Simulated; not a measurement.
# C3NaO at 4 levels of theory: results, times and hardware

C3NaO has 5 atoms, and is taken here as neutral and with spin multiplicity 2. A run at the MP2/def2-TZVPP level (156 basis functions) took 19 s, on 1 thread of an Arm Neoverse N1. Every run below took under a minute.

Neighbour distances: Na–O 2.44 Å, Na–C 2.37 to 2.64 Å, C–O 1.23 Å, C–C 1.26 to 1.38 Å. Single points, run with an electronic-structure code. Settings: unrestricted. Each run used 1 thread of an Arm Neoverse N1.

| Method | Basis | Energy (hartree) | Correlation energy (hartree) | Dipole (D) | Wall time | Notes |
| --- | --- | --- | --- | --- | --- | --- |
| PBE0 | def2-TZVPD (186 functions) | −351.45826 | – | 6.82 | 26 s | also forces |
| MP2 | def2-TZVPP (156 functions) | −351.09325 | −0.81232 | – | 19 s | 5 frozen orbitals |
| CCSD(T) | def2-SVP (71 functions) | −350.57077 | −0.57087 | – | 30 s | 5 frozen orbitals |

No ratio to PBE0/def2-TZVPD is drawn for MP2/def2-TZVPP or CCSD(T)/def2-SVP, since the runs differ in settings.

Another geometry was used too. Neighbour distances: Na–O 2.44 Å, Na–C 2.30 to 2.57 Å, C–O 1.20 Å, C–C 1.25 to 1.33 Å. Single point, run with an electronic-structure code. Settings: def2-SVP (71 functions); unrestricted; no search from other starts. r²SCAN-D4 took 8.7 s on 1 thread of an Arm Neoverse N1. Result: energy −351.37021 hartree.

The MP2/def2-TZVPP run was launched with `dft run input.yaml --threads 1 --pin off --max-ram 2610MiB --events-out events.jsonl --progress --plain --runs-dir runs`.

Times are wall-clock times, each measured once on a shared host, where other jobs can slow it. The program was a development build of December 2026, and later builds may differ in speed. Unless noted, its times include a search for a lower state from other starts. Results belong to these settings; their convergence is not shown here.
